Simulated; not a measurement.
# How long does CCSD(T) take for C6H3FO2S?

C6H3FO2S (SMILES O=C1C=C(S)C(=O)C=C1F) has 13 atoms, and is taken here as neutral and with spin multiplicity 1. A run at the CCSD(T)/def2-SVP level (159 basis functions) needed 3.6 min, on 2 threads of an Intel Xeon at 2.5 GHz (Skylake/Cascade Lake). Every run below took under five minutes.

Neighbour distances include: C–S 1.74 Å, C–F 1.31 Å, C–O 1.21 Å, C–C 1.34 to 1.51 Å. Single points, run with an electronic-structure code. Each run used 2 threads of an Intel Xeon at 2.5 GHz (Skylake/Cascade Lake).
- MP2 (def2-TZVPP, 363 functions; 14 frozen orbitals): 1.8 min; energy −877.59450 hartree, correlation energy −1.78641 hartree
- CCSD(T) (def2-SVP, 159 functions; 14 frozen orbitals): 3.6 min; energy −876.62959 hartree, correlation energy −1.52570 hartree

No cost ratio is given, since the runs differ in settings.

Another geometry was used too. Neighbour distances include: C–S 1.74 Å, C–F 1.33 Å, C–O 1.21 Å, C–C 1.34 to 1.49 Å. Single point, run with an electronic-structure code. Settings: def2-SVP (159 functions); no search from other starts. r²SCAN-D4 took 7.8 s on 2 threads of an Intel Xeon at 2.5 GHz (Skylake/Cascade Lake). Result: energy −878.13624 hartree, HOMO–LUMO gap 2.10 eV.

The CCSD(T)/def2-SVP run was launched with `dft run input.yaml --threads 2 --pin off --max-ram 5220MiB --events-out events.jsonl --progress --plain --runs-dir runs`.

Each time is the wall time of a single run on a host shared with other jobs, which makes it rough. The times of the program are those of a development build of December 2026. Unless noted, its times include a search for a lower state from other starts. The results hold for the settings shown, and need not be converged.
